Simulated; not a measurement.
# C4H12Si: results and run times by method

C4H12Si has 17 atoms, and is taken here with a charge of −1 and with spin multiplicity 2. A run at the B2PLYP/def2-SVP level (134 basis functions) needed 5.7 s, on 1 thread of an Intel Xeon 6975P-C (Granite Rapids). Every run below took under ten seconds.

Neighbour distances: Si–C 1.90 Å, C–H 1.11 Å. Single point, run with an electronic-structure code. Settings: def2-SVPD (200 functions); unrestricted; no search from other starts. PBE0 took 6.0 s on 2 threads of an Intel Xeon Platinum 8375C (Ice Lake). Result: energy −448.60922 hartree.

Another geometry was used too. Neighbour distances: Si–C 1.88 Å, C–H 1.09 Å. Single point, computed with an electronic-structure code. Settings: def2-SVP (134 functions); unrestricted. B2PLYP (9 frozen orbitals) took 5.7 s on 1 thread of an Intel Xeon 6975P-C (Granite Rapids). Result: energy −448.52856 hartree.

The B2PLYP/def2-SVP run was launched with `dft run input.yaml --threads 1 --pin off --max-ram 3480MiB --events-out events.jsonl --progress --plain --runs-dir runs`.

Times are wall-clock times, each measured once on a shared host, where other jobs can slow it. The program was a development build of December 2026, and later builds may differ in speed. Unless noted, its times include a search for a lower state from other starts. The results hold for the settings shown, and need not be converged.
